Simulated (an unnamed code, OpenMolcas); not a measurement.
How long does CCSD(T) take for BSiH2OF?

BSiH2OF (SMILES F[SiH]1BO1) has 6 atoms, and is taken here as neutral and with spin multiplicity 1. A run at the CCSD(T)/def2-TZVPP level (163 basis functions) finished in 32 s in the unnamed code, on 2 threads of an Arm Neoverse V1.

Neighbour distances include: Si–F 1.59 Å, Si–O 1.72 Å, B–Si 1.88 Å, B–O 1.35 Å. Single points, computed with the unnamed code. Each run used 2 threads of an Arm Neoverse V1.

Method        Basis                       Energy (hartree)  Correlation energy (hartree)  HOMO–LUMO gap (eV)  Dipole (D)  Wall time  Notes
LDA           def2-TZVPP (163 functions)  −488.17357        –                             3.64                –           0.95 s
revPBE-D4     def2-TZVPP (163 functions)  −490.66896        –                             3.82                –           1.8 s
B97M-V        def2-TZVPP (163 functions)  −490.66568        –                             4.31                –           9.0 s
r²SCAN-D4     def2-TZVPP (163 functions)  −490.66823        –                             4.28                1.25        4.0 s      also forces
CAM-B3LYP-D4  def2-TZVPP (163 functions)  −490.73572        –                             8.51                –           2.7 s
HSE06-D4      def2-TZVPP (163 functions)  −490.43870        –                             5.21                –           2.5 s
PBE0-D4       def2-TZVPP (163 functions)  −490.45441        –                             6.00                –           2.1 s
B2PLYP        def2-TZVPP (163 functions)  −490.54502        –                             –                   –           4.1 s      8 frozen orbitals
MP2           def2-QZVPP (301 functions)  −490.02996        −0.75006                      –                   –           11 s       8 frozen orbitals
RPA@PBE       def2-TZVPP (163 functions)  −490.30501        −1.09613                      –                   –           3.7 s      8 frozen orbitals
CCSD(T)       def2-TZVPP (163 functions)  −489.99610        −0.73524                      –                   –           32 s       8 frozen orbitals

With matching settings and hardware, B2PLYP/def2-TZVPP took about 2.3 times as long as revPBE-D4/def2-TZVPP, RPA@PBE/def2-TZVPP about 2.1 times and CCSD(T)/def2-TZVPP about 18 times. No ratio to revPBE-D4/def2-TZVPP is drawn for r²SCAN-D4/def2-TZVPP or MP2/def2-QZVPP, since the runs differ in settings.

Another geometry was used too. Neighbour distances include: Si–F 1.62 Å, Si–O 1.81 Å, B–Si 1.88 Å, B–O 1.31 Å. Single points, computed with OpenMolcas 26.06. Each one ran with 1 thread of an Arm Neoverse V1.

Method  Basis                    Energy (hartree)  Correlation energy (hartree)  HOMO–LUMO gap (eV)  Dipole (D)  Notes
PBE     def2-SVP (70 functions)  −490.06034        –                             4.13                1.66        also forces
HF      def2-SVP (70 functions)  −488.88411        –                             12.53               2.75        also forces
PBE0    def2-SVP (70 functions)  −490.08911        –                             6.34                2.00        also forces
MP2     ANO-L-MB (26 functions)  −488.90375        −0.13831                      –                   –           8 frozen orbitals; Cholesky decomposition; also forces
CCSD    cc-pVDZ (70 functions)   −489.70720        −0.56845                      –                   –           8 frozen orbitals

The CCSD(T)/def2-TZVPP run was launched with:
    dft run in.yaml --threads 2 --pin off --events-out ev --progress --plain --max-ram 4352MiB

Times are wall-clock times, each measured once on a host shared with other jobs, which makes it rough. The times of the unnamed code are those of a development build of December 2026. Unless noted, its times include a search for a lower state from other starts. The results hold for the settings shown, and need not be converged.
